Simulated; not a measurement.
# NaHf7O15 at 3 levels of theory: results, times and hardware

The system is a supercell of composition NaHf7O15 with a charge of +1 per cell. A run at the HSE06 level (23 atoms, 1×1×1 shifted k mesh) took 40 s, on 8 threads of an Intel Xeon 6975P-C (Granite Rapids), building on an earlier run.

Cell: 23 atoms, edges of 7.471, 6.784 and 7.336 Å, angles of 63.8°, 65.7° and 61.7°, 12.35 Å³ per atom. Single points with forces, computed with an electronic-structure code. Settings: a 1×1×1 shifted k mesh; spin-polarised; total moment held. Each run used 8 threads of an Intel Xeon 6975P-C (Granite Rapids).

| Method | Basis | Gap (eV) | Largest force (eV/Å) | Net moment (μB) | Wall time | Notes |
| --- | --- | --- | --- | --- | --- | --- |
| PBE | PAW (an earlier set), 550 eV | 0.38 | 0.017 | 2.00 | 4.0 s |  |
| r²SCAN | PAW (an earlier set), 500 eV | 0.42 | 0.265 | 2.00 | 6.4 s |  |
| HSE06 | PAW (an earlier set), 420 eV | 1.01 | 0.585 | 2.00 | 40 s | started from an earlier run; also populations, field gradients and analysis of states |

No ratio to PBE is drawn for r²SCAN or HSE06, since the runs differ in settings. At one k point in this cell, the results of HSE06 may be off.

The HSE06 run was launched with `dft run input.yaml --threads 8 --pin off --max-ram 18841MiB --backend cpu --events-out ev --progress --plain --runs-dir out`.

Each time is the wall time of a single run on a host shared with other jobs, which makes it rough. The times of the program are those of a development build of December 2026. With spin, its times can include a search for a lower state. Gaps lie between the cell's highest filled and lowest empty level on the k mesh. The 1×1×1 mesh is coarse, and a denser one would cost more. Results belong to these settings; their convergence is not shown here.
